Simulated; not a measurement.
# C4H6F3NO at 3 levels of theory: results, times and hardware

C4H6F3NO (SMILES NC1(C(F)(F)F)CCO1) has 15 atoms, and is taken here as neutral and with spin multiplicity 1. A run at the CCSD(T)/def2-SVP level (156 basis functions) finished in 3.7 min, on 2 threads of an Intel Xeon at 2.5 GHz (Skylake/Cascade Lake).

Neighbour distances include: C–F 1.35 to 1.36 Å, C–O 1.44 to 1.45 Å, C–N 1.44 Å, C–C 1.54 Å. Single points, run with an electronic-structure code. Each one ran with 2 threads of an Intel Xeon at 2.5 GHz (Skylake/Cascade Lake).

| Method | Basis | Energy (hartree) | Correlation energy (hartree) | Wall time | Notes |
| --- | --- | --- | --- | --- | --- |
| MP2 | def2-TZVPP (363 functions) | −584.65519 | −1.84402 | 57 s | 9 frozen orbitals |
| CCSD(T) | def2-SVP (156 functions) | −583.64142 | −1.53142 | 3.7 min | 9 frozen orbitals |

No cost ratio is given, since the runs differ in settings.

Another geometry was used too. Neighbour distances include: C–F 1.33 to 1.35 Å, C–O 1.42 to 1.44 Å, C–N 1.42 Å, C–C 1.53 to 1.55 Å. Single point, run with an electronic-structure code. Settings: def2-SVP (156 functions); no search from other starts. r²SCAN-D4 took 7.5 s on 2 threads of an Intel Xeon at 2.5 GHz (Skylake/Cascade Lake). Result: energy −584.79564 hartree, HOMO–LUMO gap 7.31 eV.

The CCSD(T)/def2-SVP run was launched with `dft run input.yaml --threads 2 --pin off --max-ram 5220MiB --events-out events.jsonl --progress --plain --runs-dir runs`.

Each time is the wall time of a single run on a shared host, where other jobs can slow it. The times of the program are those of a development build of December 2026. Unless noted, its times include a search for a lower state from other starts. The results hold for the settings shown, and need not be converged.
